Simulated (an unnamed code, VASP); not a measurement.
How long does r²SCAN take for Rb3TlSb2?

The system is a crystal of composition Rb3TlSb2. A relaxation of cell and atoms at the r²SCAN+rVV10 level (6 atoms, 6×6×6 k mesh) finished in 2.9 min in the unnamed code, on 2 threads of an AMD EPYC 7R13 (Zen 3).

Starting cell: 6 atoms, space group Immm, edges of 8.281 Å, angles of 136.2°, 132.8° and 66.3°, 47.28 Å³ per atom. Relaxation of cell and atoms, run with the unnamed code. Settings: plane waves to 500 eV with PAW; a 6×6×6 k mesh; no spin polarisation. r²SCAN+rVV10 took 2.9 min on 2 threads of an AMD EPYC 7R13 (Zen 3). Result: relaxed volume 47.74 Å³/atom, no gap.

The cell is the same as at the start above. Single point with forces and stress, run with VASP 6.6.1. Settings: plane waves to 500 eV with PAW (Rb_sv, Sb, Tl_d); a 6×6×6 k mesh; no spin polarisation; PBEsol. Result: no gap, pressure 0.0 GPa, largest force 0.030 eV/Å.

The r²SCAN+rVV10 run was launched with:
    dft run input.yaml --threads 2 --pin off --max-ram 20275MiB --backend cpu --events-out ev --progress --plain --runs-dir out

Times are wall-clock times, each measured once on a shared host, where other jobs can slow it. The unnamed code was a development build of December 2026, and later builds may differ in speed. Results belong to these settings; their convergence is not shown here.
